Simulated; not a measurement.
# Si2H2OF2: results and run times by method

Si2H2OF2 has 7 atoms, and is taken here with a charge of −1 and with spin multiplicity 2. A run at the CCSD(T)/def2-SVP level (88 basis functions) finished in 23 s, on 1 thread of an Intel Xeon Platinum 8488C (Sapphire Rapids).

Neighbour distances: Si–Si 2.60 Å, Si–F 1.67 Å, Si–O 1.71 Å, Si–H 1.52 to 1.53 Å. Single points, run with an electronic-structure code. Settings: def2-SVP (88 functions); unrestricted. Hardware for each run: 1 thread of an Intel Xeon Platinum 8488C (Sapphire Rapids).

| Method | Energy (hartree) | Correlation energy (hartree) | Wall time | Notes |
| --- | --- | --- | --- | --- |
| PBE | −854.29825 | – | 3.3 s |  |
| SVWN5 | −850.76043 | – | 1.5 s |  |
| r²SCAN | −854.69612 | – | 5.1 s |  |
| HF | −852.50982 | – | 3.0 s |  |
| B3LYP | −854.89928 | – | 3.9 s |  |
| PBE0-D4 | −854.35491 | – | 4.2 s |  |
| ωB97M-V | −854.75172 | – | 14 s |  |
| B2PLYP | −854.39579 | – | 4.5 s | 13 frozen orbitals |
| MP2 | −853.24451 | −0.73469 | 2.3 s | 13 frozen orbitals |
| RPA@PBE | −853.59003 | −1.14231 | 4.5 s | 13 frozen orbitals |
| CCSD(T) | −853.29030 | −0.78048 | 23 s | 13 frozen orbitals |

No ratio to PBE is drawn for the higher levels, because of different settings or searches for a lower state. MP2 gives 94 % of the correlation energy of CCSD(T).

The CCSD(T) run was launched with `dft run in.yaml --threads 1 --pin off --max-ram 3480MiB --events-out events.jsonl --progress --plain --runs-dir runs`.

Each time is the wall time of a single run on a shared host, where other jobs can slow it. The program was a development build of December 2026, and later builds may differ in speed. Unless noted, its times include a search for a lower state from other starts. Results belong to these settings; their convergence is not shown here.
